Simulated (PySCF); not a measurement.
# C5H12AlNO at 2 levels of theory: results, times and hardware

C5H12AlNO (SMILES [H]N=CC1CCC[O+]1[AlH3-]) has 20 atoms, and is taken here as neutral and with spin multiplicity 1. An NMR calculation at the PBE0/pcSseg-1 level (203 basis functions) finished in 26 s in PySCF, on 1 thread of an Arm Neoverse V2. Every run below took under a minute.

Neighbour distances include: Al–O 1.99 Å, C–O 1.44 Å, C–N 1.26 Å, C–C 1.51 to 1.53 Å. NMR calculations, run with PySCF 2.14.0 (with in-house routines). Settings: pcSseg-1 (203 functions); density fitting. Hardware for each run: 1 thread of an Arm Neoverse V2.
- PBE0 (continuum solvent, water): 26 s; mean C shielding 104.7 ppm, mean H shielding 26.96 ppm, HOMO–LUMO gap 7.30 eV
- WP04: 27 s; mean C shielding 92.9 ppm, mean H shielding 27.59 ppm, HOMO–LUMO gap 5.63 eV

No cost ratio is given, since the runs differ in settings.

Times are wall-clock times, each measured once on a host shared with other jobs, which makes it rough. The results hold for the settings shown, and need not be converged.
